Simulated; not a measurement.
# AsH3OF6 at 2 levels of theory: results, times and hardware

The system is a periodic cell of composition AsH3OF6. A run at the r²SCAN level (22 atoms, 5×4×3 k mesh) finished in 81 s, on 1 thread of an AMD EPYC 7R43 (Zen 3). Every run below took under five minutes.

Cell: 22 atoms, space group P-1, edges of 4.820, 6.348 and 7.529 Å, angles of 86°, 84.8° and 80.1°, 10.26 Å³ per atom. Single points with forces, stress, populations and field gradients, computed with an electronic-structure code. Settings: a 5×4×3 k mesh; no spin polarisation. Hardware for each run: 1 thread of an AMD EPYC 7R43 (Zen 3).

| Method | Basis | Gap (eV) | Pressure (GPa) | Largest force (eV/Å) | Wall time |
| --- | --- | --- | --- | --- | --- |
| PBE | PAW, 420 eV | 5.39 | 5.5 | 0.546 | 45 s |
| r²SCAN | PAW, 500 eV | 6.23 | −0.4 | 0.203 | 81 s |

No ratio is drawn from the two times, since the runs differ in settings.

The r²SCAN run was launched with `dft run input.yaml --threads 1 --pin off --max-ram 2560MiB --backend cpu --events-out ev --progress --plain --runs-dir out`.

Each time is the wall time of a single run on a shared host, where other jobs can slow it. The program was a development build of December 2026, and later builds may differ in speed. Gaps are read on the k mesh, which can miss the band edges. The results hold for the settings shown, and need not be converged.
